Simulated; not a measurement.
# Timings for CH4NSi: PBE, CCSD(T) and more

CH4NSi has 7 atoms, and is taken here with a charge of −1 and with spin multiplicity 1. A run at the CCSD(T)/def2-TZVPPD level (190 basis functions) finished in 40 s, on 2 threads of an Arm Neoverse V2. Every run below took under a minute.

Neighbour distances include: Si–C 1.77 Å, C–N 1.44 Å, Si–H 1.55 Å, N–H 1.02 Å. Single points, computed with an electronic-structure code. Settings: def2-TZVPPD (190 functions). Hardware for each run: 2 threads of an Arm Neoverse V2.

| Method | Energy (hartree) | Correlation energy (hartree) | HOMO–LUMO gap (eV) | Wall time | Notes |
| --- | --- | --- | --- | --- | --- |
| PBE-D4 | −384.49792 | – | – | 1.8 s |  |
| r²SCAN-D4 | −384.67463 | – | – | 3.6 s |  |
| B3LYP-D4 | −384.79331 | – | – | 2.6 s |  |
| PBE0-D4 | −384.52490 | – | 3.82 | 2.5 s |  |
| ωB97M-V | −384.69088 | – | – | 8.5 s |  |
| CCSD(T) | −384.11749 | −0.57585 | – | 40 s | 7 frozen orbitals |

At the same numerical settings on the same kind of machine, r²SCAN-D4 took about 2.1 times as long as PBE-D4, ωB97M-V about 4.9 times and CCSD(T) about 23 times. The highest filled level lies above zero in at least one run, where the extra charge is then held only by the finite basis.

The CCSD(T) run was launched with `dft run in.yaml --threads 2 --pin off --events-out ev --progress --plain --max-ram 4352MiB`.

Times are wall-clock times, each measured once on a shared host, where other jobs can slow it. The times of the program are those of a development build of December 2026. Unless noted, its times include a search for a lower state from other starts. The results hold for the settings shown, and need not be converged.
